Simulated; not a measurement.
# How long does r²SCAN take for C2H2OSi?

C2H2OSi (SMILES [O-][Si]1C=C1) has 6 atoms, and is taken here with a charge of −1 and with spin multiplicity 2. A run at the r²SCAN-D4/def2-SVPD level (103 basis functions) took 1.3 s, on 2 threads of an Intel Xeon 6975P-C (Granite Rapids). Every run below took under ten seconds.

Neighbour distances: Si–O 1.55 Å, Si–C 1.90 Å, C–C 1.34 Å, C–H 1.11 Å. Single points, run with an electronic-structure code. Settings: unrestricted. Hardware for each run: 2 threads of an Intel Xeon 6975P-C (Granite Rapids).
- r²SCAN-D4 (def2-SVPD, 103 functions; no search from other starts): 1.3 s; energy −441.78404 hartree
- HF (STO-3G, 26 functions): 0.20 s; energy −435.07254 hartree

No cost ratio is given, since the runs differ in settings. The highest filled level lies above zero in at least one run, where the extra charge is then held only by the finite basis. ⟨S²⟩ of the unrestricted determinant reaches 1.03, against 0.75 for a pure spin state.

The r²SCAN-D4/def2-SVPD run was launched with `dft run input.yaml --threads 2 --pin off --max-ram 4350MiB --events-out events.jsonl --progress --plain --runs-dir runs`.

Times are wall-clock times, each measured once on a shared host, where other jobs can slow it. The times of the program are those of a development build of December 2026. Unless noted, its times include a search for a lower state from other starts. The results hold for the settings shown, and need not be converged.
